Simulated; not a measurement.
# Rb3InCl6: results and run times by method

The system is a crystal of composition Rb3InCl6. A run at the r²SCAN level (10 atoms, 4×4×4 k mesh) took 22 s, on 1 thread of an Arm Neoverse V2.

Cell: 10 atoms, space group Fm-3m, edges of 7.870 Å, angles of 60°, 34.46 Å³ per atom. Single points with forces and stress, computed with an electronic-structure code. Settings: a 4×4×4 k mesh; no spin polarisation.

| Method | Basis | Gap (eV) | Pressure (GPa) | Largest force (eV/Å) | Wall time | Hardware | Notes |
| --- | --- | --- | --- | --- | --- | --- | --- |
| LDA | PAW, 420 eV | 3.45 | −1.7 | 0.096 | 45 s | 2 threads, Arm Neoverse N1 | also Bader charges and fields on a grid |
| PBE | PAW, 420 eV | 3.77 | 0.9 | 0.139 | 10 s | 1 thread, Arm Neoverse V1 |  |
| r²SCAN | PAW, 500 eV | 4.43 | 0.0 | 0.001 | 22 s | 1 thread, Arm Neoverse V2 |  |

No ratio to PBE is drawn for r²SCAN, since the runs differ in hardware and settings.

Starting cell: 10 atoms, space group Fm-3m, edges of 7.813 Å, angles of 60°, 33.73 Å³ per atom. Relaxation of cell and atoms, computed with an electronic-structure code. Settings: plane waves to 500 eV with PAW; a 4×4×4 k mesh; no spin polarisation. r²SCAN+rVV10 took 36 s on 4 threads of an Arm Neoverse V1. Result: relaxed volume 33.47 Å³/atom, gap 4.49 eV.

The r²SCAN run was launched with `dft run input.yaml --threads 1 --pin off --max-ram 2560MiB --backend cpu --events-out ev --progress --plain --runs-dir out`.

Times are wall-clock times, each measured once on a host shared with other jobs, which makes it rough. The times of the program are those of a development build of December 2026. Gaps are read on the k mesh, which can miss the band edges. Results belong to these settings; their convergence is not shown here.
